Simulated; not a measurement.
# Timings for Sr3MgTe4: PBE and r²SCAN

The system is a crystal of composition Sr3MgTe4. A run at the r²SCAN level (8 atoms, 4×4×4 k mesh) took 13 s, on 2 threads of an Arm Neoverse V2. Every run below took under a minute.

Cell: 8 atoms, space group Pm-3m, edges of 6.565 Å, angles of 90°, 35.36 Å³ per atom. Single points with forces, stress and bands on a path, run with an electronic-structure code. Settings: a 4×4×4 k mesh; no spin polarisation. Each run used 2 threads of an Arm Neoverse V2.

| Method | Basis | Gap (eV) | Pressure (GPa) | Wall time |
| --- | --- | --- | --- | --- |
| PBE | PAW, 420 eV | 0.09 | 0.3 | 6.7 s |
| r²SCAN | PAW, 500 eV | 0.63 | 0.0 | 13 s |

No ratio is drawn from the two times, since the runs differ in settings.

The r²SCAN run was launched with `dft run input.yaml --threads 2 --pin off --max-ram 3686MiB --backend cpu --events-out ev --progress --plain --runs-dir out`.

Each time is the wall time of a single run on a shared host, where other jobs can slow it. The times of the program are those of a development build of December 2026. Gaps are read on the k mesh, which can miss the band edges. Results belong to these settings; their convergence is not shown here.
